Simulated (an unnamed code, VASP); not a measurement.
# In2PN: results and run times by method

The system is a crystal of composition In2PN. A run at the HSE06 level (8 atoms, 4×2×2 k mesh) finished in 36 s in the unnamed code, on 4 threads of an AMD EPYC 9R45 (Zen 5).

Cell: 8 atoms, space group Pmn2_1, edges of 3.812, 6.771 and 6.219 Å, angles of 90°, 20.07 Å³ per atom. Single points with forces, stress and bands on a path, run with the unnamed code. Settings: no spin polarisation. Hardware for each run: 4 threads of an AMD EPYC 9R45 (Zen 5).

| Method | Basis | k mesh | Gap (eV) | Pressure (GPa) | Largest force (eV/Å) | Wall time |
| --- | --- | --- | --- | --- | --- | --- |
| PBE | PAW, 420 eV | 6×4×4 | none | 2.5 | 0.050 | 5.7 s |
| r²SCAN | PAW, 500 eV | 6×4×4 | 0.06 | 0.0 | 0.003 | 6.2 s |
| HSE06 | PAW, 420 eV | 4×2×2 | 0.17 | −0.4 | 0.208 | 36 s |

No ratio to PBE is drawn for r²SCAN or HSE06, since the runs differ in settings.

Starting cell: 8 atoms, space group Pmn2_1, edges of 3.873, 7.876 and 5.417 Å, angles of 90°, 20.65 Å³ per atom. Relaxation of cell and atoms, computed with VASP 6.6.1. Settings: plane waves to 660 eV with PAW (In_d, N, P); a 6×4×4 k mesh; no spin polarisation; r²SCAN. Result: relaxed volume 20.09 Å³/atom, no gap.

The HSE06 run was launched with `dft run input.yaml --threads 4 --pin off --max-ram 6451MiB --backend cpu --events-out ev --progress --plain --runs-dir out`.

Each time is the wall time of a single run on a shared host, where other jobs can slow it. The unnamed code was a development build of December 2026, and later builds may differ in speed. Gaps are read on the k mesh, which can miss the band edges. Results belong to these settings; their convergence is not shown here.
